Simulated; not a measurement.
# What HF and r²SCAN cost for CH5Ge2N

CH5Ge2N has 9 atoms, and is taken here as neutral and with spin multiplicity 1. A run at the r²SCAN-D4/def2-SVP level (117 basis functions) needed 3.9 s, on 2 threads of an Intel Xeon at 2.5 GHz (Skylake/Cascade Lake). Every run below took under ten seconds.

Neighbour distances include: Ge–N 1.82 to 1.86 Å, Ge–C 2.05 Å, Ge–H 1.65 Å, N–H 1.01 Å. Single points, computed with an electronic-structure code. Hardware for each run: 2 threads of an Intel Xeon at 2.5 GHz (Skylake/Cascade Lake).

| Method | Basis | Energy (hartree) | HOMO–LUMO gap (eV) | Wall time | Notes |
| --- | --- | --- | --- | --- | --- |
| r²SCAN-D4 | def2-SVP (117 functions) | −4249.19779 | 2.55 | 3.9 s | no search from other starts |
| HF | STO-3G (51 functions) | −4197.53164 | – | 1.1 s |  |

No cost ratio is given, since the runs differ in settings.

The r²SCAN-D4/def2-SVP run was launched with `dft run input.yaml --threads 2 --pin off --max-ram 4350MiB --events-out events.jsonl --progress --plain --runs-dir runs`.

Each time is the wall time of a single run on a host shared with other jobs, which makes it rough. The times of the program are those of a development build of December 2026. Unless noted, its times include a search for a lower state from other starts. Results belong to these settings; their convergence is not shown here.
